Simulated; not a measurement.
# How long does r²SCAN take for C3H2NaO?

C3H2NaO (SMILES [CH2][C]1[C]2[Na]<-[O]12) has 7 atoms, and is taken here as neutral and with spin multiplicity 2. A run at the r²SCAN-D4/def2-SVP level (81 basis functions) finished in 4.5 s, on 2 threads of an Intel Xeon at 2.5 GHz (Skylake/Cascade Lake).

Neighbour distances include: Na–O 1.97 Å, Na–C 2.17 Å, C–O 1.41 to 1.49 Å, C–C 1.32 to 1.37 Å. Single points, run with an electronic-structure code. Settings: unrestricted. Each run used 2 threads of an Intel Xeon at 2.5 GHz (Skylake/Cascade Lake).
- r²SCAN-D4 (def2-SVP, 81 functions; no search from other starts): 4.5 s; energy −352.55249 hartree
- HF (STO-3G, 31 functions): 0.53 s; energy −346.92187 hartree

No ratio is drawn from the two times, since the runs differ in settings. ⟨S²⟩ of the unrestricted determinant reaches 0.95, against 0.75 for a pure spin state.

The r²SCAN-D4/def2-SVP run was launched with `dft run input.yaml --threads 2 --pin off --max-ram 4350MiB --events-out events.jsonl --progress --plain --runs-dir runs`.

Each time is the wall time of a single run on a shared host, where other jobs can slow it. The times of the program are those of a development build of December 2026. Unless noted, its times include a search for a lower state from other starts. The results hold for the settings shown, and need not be converged.
